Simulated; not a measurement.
# The cost of calculations on KGeHS2

KGeHS2 has 5 atoms, and is taken here as neutral and with spin multiplicity 1. A run at the r²SCAN-D4/def2-SVP level (97 basis functions) took 2.3 s, on 2 threads of an Arm Neoverse V1. Every run below took under ten seconds.

Neighbour distances include: K–Ge 3.27 Å, Ge–S 2.30 Å, K–S 2.87 to 2.88 Å, S–S 2.10 Å. Single points, computed with an electronic-structure code. Hardware for each run: 2 threads of an Arm Neoverse V1.
- r²SCAN-D4 (def2-SVP, 97 functions; no search from other starts): 2.3 s; energy −3473.31787 hartree
- HF (STO-3G, 50 functions): 0.28 s; energy −3431.82222 hartree

No cost ratio is given, since the runs differ in settings.

The r²SCAN-D4/def2-SVP run was launched with `dft run input.yaml --threads 2 --pin off --max-ram 4350MiB --events-out events.jsonl --progress --plain --runs-dir runs`.

Times are wall-clock times, each measured once on a host shared with other jobs, which makes it rough. The program was a development build of December 2026, and later builds may differ in speed. Unless noted, its times include a search for a lower state from other starts. Results belong to these settings; their convergence is not shown here.
